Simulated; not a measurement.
# How long does r²SCAN take for Rh11?

The system is a slab of composition Rh11. A run at the r²SCAN level (11 atoms, 9×12×1 k mesh) finished in 48 s, on 4 threads of an Intel Xeon at 2.7 GHz. Every run below took under five minutes.

Starting cell: 11 atoms, edges of 2.673, 2.673 and 37.821 Å, angles of 90°, 90° and 60°. Relaxation of the atoms, run with an electronic-structure code. Settings: plane waves to 420 eV with PAW; a 20×20×1 k mesh; no spin polarisation. PBEsol took 3.9 min on 2 threads of an Intel Xeon at 2.6 GHz (Ice Lake). Result: no gap.

Another structure of this composition: 11 atoms, edges of 3.799, 2.687 and 29.433 Å, angles of 90°. Single point with forces, run with an electronic-structure code. Settings: plane waves to 500 eV with PAW; a 9×12×1 k mesh; no spin polarisation. r²SCAN took 48 s on 4 threads of an Intel Xeon at 2.7 GHz. Result: no gap, largest force 1.154 eV/Å.

The forces show that the atoms are well away from equilibrium.

The r²SCAN run was launched with `dft run input.yaml --threads 4 --pin off --max-ram 10240MiB --backend cpu --events-out ev --progress --plain --runs-dir out`.

Times are wall-clock times, each measured once on a host shared with other jobs, which makes it rough. The times of the program are those of a development build of December 2026. The results hold for the settings shown, and need not be converged.
